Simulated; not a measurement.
# Timings for B18CN17H: PBE, HSE06 and more

The system is a supercell of composition B18CN17H with a charge of +1 per cell. A run at the HSE06 level (37 atoms, 1×1×1 shifted k mesh) needed 36 s, on 8 threads of an Arm Neoverse V1, building on an earlier run.

Cell: 37 atoms, edges of 7.465, 7.465 and 6.495 Å, angles of 90°, 90° and 120°, 8.47 Å³ per atom. Single points with forces, run with an electronic-structure code. Settings: a 1×1×1 shifted k mesh; spin-polarised; total moment held. Hardware for each run: 8 threads of an Arm Neoverse V1.

| Method | Basis | Gap (eV) | Largest force (eV/Å) | Net moment (μB) | Wall time | Notes |
| --- | --- | --- | --- | --- | --- | --- |
| LDA | PAW (an earlier set), 420 eV | 0.14 | 0.376 | 1.00 | 3.8 s |  |
| PBE | PAW (an earlier set), 550 eV | 0.18 | 0.020 | 1.00 | 5.6 s |  |
| r²SCAN | PAW (an earlier set), 500 eV | 0.28 | 0.256 | 1.00 | 8.5 s |  |
| HSE06 | PAW (an earlier set), 420 eV | 0.82 | 0.241 | 1.00 | 36 s | started from an earlier run; also populations, field gradients and analysis of states |

No ratio to PBE is drawn for r²SCAN or HSE06, since the runs differ in settings. From LDA to HSE06 the gap goes from 0.14 to 0.82 eV. At one k point in this cell, the results of HSE06 may be off.

The HSE06 run was launched with `dft run input.yaml --threads 8 --pin off --max-ram 19783MiB --backend cpu --events-out ev --progress --plain --runs-dir out`.

Each time is the wall time of a single run on a shared host, where other jobs can slow it. The program was a development build of December 2026, and later builds may differ in speed. With spin, its times can include a search for a lower state. Gaps lie between the cell's highest filled and lowest empty level on the k mesh. The 1×1×1 mesh is coarse, and a denser one would cost more. The results hold for the settings shown, and need not be converged.
